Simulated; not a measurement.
# The cost of calculations on Zr3Si

The system is a crystal of composition Zr3Si. A relaxation of cell and atoms at the r²SCAN level (8 atoms, 6×6×8 k mesh) finished in 92 s, on 2 threads of a virtual AMD Turin (Zen 5). Every run below took under five minutes.

Starting cell: 8 atoms, space group P6_3/mmc, edges of 6.117, 6.117 and 4.971 Å, angles of 90°, 90° and 120°, 20.14 Å³ per atom. Relaxations of cell and atoms, run with an electronic-structure code. Settings: a 6×6×8 k mesh; no spin polarisation.
- PBE (plane waves to 420 eV with PAW): 2.8 min on 1 thread of an Intel Xeon at 2.5 GHz (Skylake/Cascade Lake); relaxed volume 19.97 Å³/atom, no gap
- PBEsol (plane waves to 420 eV with PAW): 59 s on 2 threads of an Intel Xeon Platinum 8259CL (Cascade Lake); relaxed volume 19.25 Å³/atom, no gap
- r²SCAN (plane waves to 500 eV with PAW; also fields on a grid): 92 s on 2 threads of a virtual AMD Turin (Zen 5); relaxed volume 19.92 Å³/atom, no gap

No ratio to PBE is drawn for r²SCAN, since the runs differ in hardware and settings.

The r²SCAN run was launched with `dft run input.yaml --threads 2 --pin off --max-ram 5120MiB --backend cpu --events-out ev --progress --plain --runs-dir out`.

Each time is the wall time of a single run on a shared host, where other jobs can slow it. The times of the program are those of a development build of December 2026. The results hold for the settings shown, and need not be converged.
